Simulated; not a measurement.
The cost of calculations on ZrH2O2I2

ZrH2O2I2 has 7 atoms, and is taken here as neutral and with spin multiplicity 3, which need not be its ground state. A run at the CCSD(T)/def2-SVP level (121 basis functions) took 5.8 min, on 2 threads of an Arm Neoverse V1. Every run below took under ten minutes.

Neighbour distances include: I–I 3.28 Å, Zr–I 2.90 to 3.22 Å, Zr–O 1.86 to 1.91 Å, Zr–H 1.86 Å. Single points, computed with an electronic-structure code. Settings: unrestricted; core potential. Hardware for each run: 2 threads of an Arm Neoverse V1.

Method   Basis                       Energy (hartree)  Correlation energy (hartree)  Wall time  Notes
MP2      def2-TZVPP (246 functions)  −792.71254        −1.78873                      59 s       10 frozen orbitals
CCSD(T)  def2-SVP (121 functions)    −791.59835        −0.90209                      5.8 min    10 frozen orbitals

No ratio is drawn from the two times, since the runs differ in settings.

The CCSD(T)/def2-SVP run was launched with:
    dft run input.yaml --threads 2 --pin off --max-ram 5220MiB --events-out events.jsonl --progress --plain --runs-dir runs

Each time is the wall time of a single run on a shared host, where other jobs can slow it. The times of the program are those of a development build of December 2026. Unless noted, its times include a search for a lower state from other starts. Results belong to these settings; their convergence is not shown here.
